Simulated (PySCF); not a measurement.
# C5H4FOS: results and run times by method

C5H4FOS (SMILES Cc1cc(F)sc1[O-]) has 12 atoms, and is taken here with a charge of −1 and with spin multiplicity 1. An NMR calculation at the PBE0/pcSseg-1 level (163 basis functions) needed 15 s in PySCF, on 1 thread of an Arm Neoverse V2.

Neighbour distances include: C–S 1.74 to 1.88 Å, C–F 1.37 Å, C–O 1.23 Å, C–C 1.35 to 1.50 Å. NMR calculations, computed with PySCF 2.14.0 (with in-house routines). Settings: density fitting. Each one ran with 1 thread of an Arm Neoverse V2.
- BLYP (STO-3G, 48 functions): 6.1 s; mean C shielding 150.0 ppm, mean H shielding 31.88 ppm, HOMO–LUMO gap 3.83 eV
- PBE0 (pcSseg-1, 163 functions): 15 s; mean C shielding 82.4 ppm, mean H shielding 29.00 ppm, HOMO–LUMO gap 5.26 eV

No cost ratio is given, since the runs differ in settings.

Times are wall-clock times, each measured once on a shared host, where other jobs can slow it. The results hold for the settings shown, and need not be converged.
